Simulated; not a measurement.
# What PBE0 and CCSD(T) cost for CHBZn

CHBZn (SMILES [BH-]1=[C+][Zn]1) has 4 atoms, and is taken here as neutral and with spin multiplicity 1. A run at the CCSD(T)/def2-TZVPP level (140 basis functions) took 57 s, on 1 thread of an Arm Neoverse V2. Every run below took under a minute.

Neighbour distances: Zn–C 1.84 Å, Zn–B 2.28 Å, B–C 1.41 Å, B–H 1.20 Å. Single points, run with an electronic-structure code. Each one ran with 1 thread of an Arm Neoverse V2.
- PBE0 (def2-TZVPD, 134 functions; also forces): 3.9 s; energy −1842.47468 hartree, HOMO–LUMO gap 2.72 eV, dipole 4.86 D
- CCSD(T) (def2-TZVPP, 140 functions; 7 frozen orbitals): 57 s; energy −1841.83366 hartree, correlation energy −1.05250 hartree

No ratio is drawn from the two times, since the runs differ in settings.

The CCSD(T)/def2-TZVPP run was launched with `dft run input.yaml --threads 1 --pin off --max-ram 2610MiB --events-out events.jsonl --progress --plain --runs-dir runs`.

Each time is the wall time of a single run on a shared host, where other jobs can slow it. The program was a development build of December 2026, and later builds may differ in speed. Unless noted, its times include a search for a lower state from other starts. The results hold for the settings shown, and need not be converged.
